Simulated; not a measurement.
# CHAlSeZn at 2 levels of theory: results, times and hardware

CHAlSeZn (SMILES [CH]1=[Se]2[Zn][Al]12) has 5 atoms, and is taken here as neutral and with spin multiplicity 1. A run at the r²SCAN-D4/def2-SVP level (100 basis functions) needed 6.9 s, on 1 thread of an Arm Neoverse N1.

Neighbour distances include: Zn–Se 2.81 Å, Al–Se 2.63 Å, Zn–Al 2.54 Å, C–Se 1.87 Å. Single points, run with an electronic-structure code. Hardware for each run: 1 thread of an Arm Neoverse N1.
- r²SCAN-D4 (def2-SVP, 100 functions; no search from other starts): 6.9 s; energy −4461.29069 hartree
- HF (STO-3G, 51 functions): 15 s; energy −4407.66082 hartree

No ratio is drawn from the two times, since the runs differ in settings.

The r²SCAN-D4/def2-SVP run was launched with `dft run input.yaml --threads 1 --pin off --max-ram 2610MiB --events-out events.jsonl --progress --plain --runs-dir runs`.

Each time is the wall time of a single run on a host shared with other jobs, which makes it rough. The program was a development build of December 2026, and later builds may differ in speed. Unless noted, its times include a search for a lower state from other starts. Results belong to these settings; their convergence is not shown here.
